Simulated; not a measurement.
# What LDA and r²SCAN cost for ThGe2

The system is a crystal of composition ThGe2. A run at the r²SCAN level (6 atoms, 8×8×8 k mesh) finished in 41 s, on 4 threads of an Intel Xeon Platinum 8175M (Skylake).

Cell: 6 atoms, space group Cmcm, edges of 8.707, 8.707 and 4.029 Å, angles of 90°, 90° and 152.2°, 23.71 Å³ per atom. Single points with forces, stress and populations, run with an electronic-structure code. Settings: an 8×8×8 k mesh; no spin polarisation. Each run used 4 threads of an Intel Xeon Platinum 8175M (Skylake).
- LDA (plane waves to 420 eV with PAW): 18 s; no gap, pressure −5.4 GPa, largest force 0.116 eV/Å
- PBEsol (plane waves to 420 eV with PAW): 19 s; no gap, pressure −3.5 GPa, largest force 0.058 eV/Å
- r²SCAN (plane waves to 500 eV with PAW; also fields on a grid): 41 s; no gap, pressure −0.6 GPa, largest force 0.214 eV/Å

No ratio to LDA is drawn for r²SCAN, since the runs differ in settings.

The r²SCAN run was launched with `dft run input.yaml --threads 4 --pin off --max-ram 6144MiB --backend cpu --events-out ev --progress --plain --runs-dir out`.

Each time is the wall time of a single run on a shared host, where other jobs can slow it. The times of the program are those of a development build of December 2026. Results belong to these settings; their convergence is not shown here.
